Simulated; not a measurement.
# CH2AlNS at 4 levels of theory: results, times and hardware

CH2AlNS has 6 atoms, and is taken here with a charge of +1 and with spin multiplicity 2. A run at the CCSD(T)/def2-TZVPP level (174 basis functions) finished in 62 s, on 4 threads of an Arm Neoverse V1, building on an earlier run.

Neighbour distances: C–S 1.57 Å, Al–N 1.78 Å, C–N 1.20 Å, Al–H 1.57 Å. Single points, computed with an electronic-structure code. Settings: unrestricted; no search from other starts; started from an earlier run. Hardware for each run: 4 threads of an Arm Neoverse V1.

| Method | Basis | Energy (hartree) | Correlation energy (hartree) | Wall time | Notes |
| --- | --- | --- | --- | --- | --- |
| PBE-D4 | def2-TZVP (148 functions) | −734.01495 | – | 1.8 s |  |
| r²SCAN-D4 | def2-TZVP (148 functions) | −734.32172 | – | 4.4 s |  |
| PBE0-D4 | def2-TZVP (148 functions) | −734.05703 | – | 4.9 s |  |
| CCSD(T) | def2-TZVPP (174 functions) | −733.31744 | −0.59990 | 62 s | 12 frozen orbitals |

No ratio to PBE-D4/def2-TZVP is drawn for r²SCAN-D4/def2-TZVP, PBE0-D4/def2-TZVP or CCSD(T)/def2-TZVPP, because of different settings or a start from an earlier run. ⟨S²⟩ of the unrestricted determinant reaches 0.93, against 0.75 for a pure spin state.

The CCSD(T)/def2-TZVPP run was launched with `dft run in.yaml --threads 4 --pin off --events-out ev --progress --plain --max-ram 3916MiB`.

Times are wall-clock times, each measured once on a host shared with other jobs, which makes it rough. The times of the program are those of a development build of December 2026. Results belong to these settings; their convergence is not shown here.
